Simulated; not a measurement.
# The cost of calculations on HgZn3Te4

The system is a crystal of composition HgZn3Te4. A run at the HSE06 level (8 atoms, 4×4×4 k mesh) took 15 min, on 4 threads of an Arm Neoverse N1.

Cell: 8 atoms, space group R3m, edges of 14.651 Å, angles of 17.3°, 30.22 Å³ per atom. Single points with forces, stress and bands on a path, computed with an electronic-structure code. Settings: no spin polarisation. Hardware for each run: 4 threads of an Arm Neoverse N1.

| Method | Basis | k mesh | Gap (eV) | Pressure (GPa) | Largest force (eV/Å) | Wall time | Notes |
| --- | --- | --- | --- | --- | --- | --- | --- |
| PBE | PAW, 420 eV | 6×6×6 | 0.35 | 1.5 | 0.015 | 71 s | also fields on a grid |
| r²SCAN | PAW, 500 eV | 6×6×6 | 0.79 | 0.0 | 0.002 | 67 s |  |
| HSE06 | PAW, 420 eV | 4×4×4 | 1.23 | 0.6 | 0.110 | 15 min |  |

No ratio to PBE is drawn for r²SCAN or HSE06, since the runs differ in settings.

Starting cell: 8 atoms, space group R3m, edges of 14.797 Å, angles of 17.3°, 31.24 Å³ per atom. Relaxation of cell and atoms, run with an electronic-structure code. Settings: plane waves to 500 eV with PAW; a 6×6×6 k mesh; no spin polarisation. r²SCAN took 4.6 min on 4 threads of an Arm Neoverse N1. Result: relaxed volume 30.22 Å³/atom, gap 0.79 eV.

The HSE06 run was launched with `dft run input.yaml --threads 4 --pin off --max-ram 5529MiB --backend cpu --events-out ev --progress --plain --runs-dir out`.

Times are wall-clock times, each measured once on a host shared with other jobs, which makes it rough. The program was a development build of December 2026, and later builds may differ in speed. Gaps are read on the k mesh, which can miss the band edges. The results hold for the settings shown, and need not be converged.
